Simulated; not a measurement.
# What HF and r²SCAN cost for Si3H5F

Si3H5F (SMILES F[SiH2][Si][SiH3]) has 9 atoms, and is taken here as neutral and with spin multiplicity 1. A run at the r²SCAN-D4/def2-SVP level (93 basis functions) finished in 3.9 s, on 1 thread of an Intel Xeon at 2.5 GHz (Skylake/Cascade Lake). Every run below took under ten seconds.

Neighbour distances: Si–Si 2.31 Å, Si–F 1.63 Å, Si–H 1.47 Å. Single points, run with an electronic-structure code. Each run used 1 thread of an Intel Xeon at 2.5 GHz (Skylake/Cascade Lake).
- r²SCAN-D4 (def2-SVP, 93 functions; no search from other starts): 3.9 s; energy −970.80869 hartree
- HF (STO-3G, 37 functions): 0.62 s; energy −957.69681 hartree

No ratio is drawn from the two times, since the runs differ in settings.

The r²SCAN-D4/def2-SVP run was launched with `dft run input.yaml --threads 1 --pin off --max-ram 2610MiB --events-out events.jsonl --progress --plain --runs-dir runs`.

Times are wall-clock times, each measured once on a shared host, where other jobs can slow it. The program was a development build of December 2026, and later builds may differ in speed. Unless noted, its times include a search for a lower state from other starts. Results belong to these settings; their convergence is not shown here.
